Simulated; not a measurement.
# C2H5KSi at 2 levels of theory: results, times and hardware

C2H5KSi (SMILES C=[C]([SiH3])[K]) has 9 atoms, and is taken here as neutral and with spin multiplicity 1. A run at the r²SCAN-D4/def2-SVP level (95 basis functions) took 2.2 s, on 2 threads of an Arm Neoverse V1. Every run below took under ten seconds.

Neighbour distances include: K–C 2.72 Å, Si–C 1.87 Å, C–C 1.33 Å, Si–H 1.47 to 1.49 Å. Single points, computed with an electronic-structure code. Each run used 2 threads of an Arm Neoverse V1.

| Method | Basis | Energy (hartree) | Wall time | Notes |
| --- | --- | --- | --- | --- |
| r²SCAN-D4 | def2-SVP (95 functions) | −968.22729 | 2.2 s | no search from other starts |
| HF | STO-3G (37 functions) | −956.30706 | 0.16 s |  |

No cost ratio is given, since the runs differ in settings.

The r²SCAN-D4/def2-SVP run was launched with `dft run input.yaml --threads 2 --pin off --max-ram 4350MiB --events-out events.jsonl --progress --plain --runs-dir runs`.

Times are wall-clock times, each measured once on a shared host, where other jobs can slow it. The times of the program are those of a development build of December 2026. Unless noted, its times include a search for a lower state from other starts. Results belong to these settings; their convergence is not shown here.
